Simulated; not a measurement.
# The cost of calculations on C3H4F3

C3H4F3 (SMILES [CH2+]C(F)C(F)F) has 10 atoms, and is taken here with a charge of +1 and with spin multiplicity 1. A run at the r²SCAN-D4/def2-SVP level (104 basis functions) needed 1.4 s, on 2 threads of an Intel Xeon Platinum 8488C (Sapphire Rapids). Every run below took under ten seconds.

Neighbour distances: C–F 1.31 to 1.34 Å, C–C 1.40 to 1.67 Å, C–H 1.09 to 1.12 Å. Single points, run with an electronic-structure code. Each one ran with 2 threads of an Intel Xeon Platinum 8488C (Sapphire Rapids).
- r²SCAN-D4 (def2-SVP, 104 functions; no search from other starts): 1.4 s; energy −415.33704 hartree, HOMO–LUMO gap 2.76 eV
- HF (STO-3G, 34 functions): 0.18 s; energy −408.31025 hartree

No cost ratio is given, since the runs differ in settings.

The r²SCAN-D4/def2-SVP run was launched with `dft run input.yaml --threads 2 --pin off --max-ram 4350MiB --events-out events.jsonl --progress --plain --runs-dir runs`.

Times are wall-clock times, each measured once on a shared host, where other jobs can slow it. The times of the program are those of a development build of December 2026. Unless noted, its times include a search for a lower state from other starts. The results hold for the settings shown, and need not be converged.
